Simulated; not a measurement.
# Timings for MnSi48C48: PBEsol and HSE06

The system is a supercell of composition MnSi48C48 with a charge of +2 per cell. A run at the HSE06 level (97 atoms, 1×1×1 shifted k mesh) finished in 35 s, on one NVIDIA GB200 GPU and 8 threads of an Arm Neoverse V2.

Cell: 97 atoms, edges of 9.234, 10.663 and 10.076 Å, angles of 90°, 10.23 Å³ per atom. Single point with forces, populations and analysis of states, computed with an electronic-structure code. Settings: plane waves to 420 eV with PAW; a 1×1×1 shifted k mesh; spin-polarised; symmetry off. HSE06 took 35 s on one NVIDIA GB200 GPU and 8 threads of an Arm Neoverse V2. Result: largest force 0.267 eV/Å.

At one k point in this cell, the results of HSE06 may be off.

Starting cell: 97 atoms, edges of 9.234, 10.663 and 10.076 Å, angles of 90°, 10.23 Å³ per atom. Its atoms' positions may differ from those above. Relaxation of the atoms, computed with an electronic-structure code. Further output: populations. Settings: plane waves to 420 eV with PAW; a 1×1×1 shifted k mesh; spin-polarised; symmetry off. PBEsol took 8.9 s on one NVIDIA GB200 GPU and 8 threads of an Arm Neoverse V2. Result: gap 0.50 eV, net moment 1.00 μB.

The HSE06 run was launched with `dft run in.yaml --threads 8 --pin off --max-ram 118750MiB --runs-dir r --events-out ev --progress --plain --backend cuda --devices 0, --max-vram 170GiB`.

Times are wall-clock times, each measured once on a shared host, where other jobs can slow it. Other jobs may have used the GPU too. The program was a development build of December 2026, and later builds may differ in speed. With spin, its times can include a search for a lower state. Gaps lie between the cell's highest filled and lowest empty level on the k mesh. The results hold for the settings shown, and need not be converged.
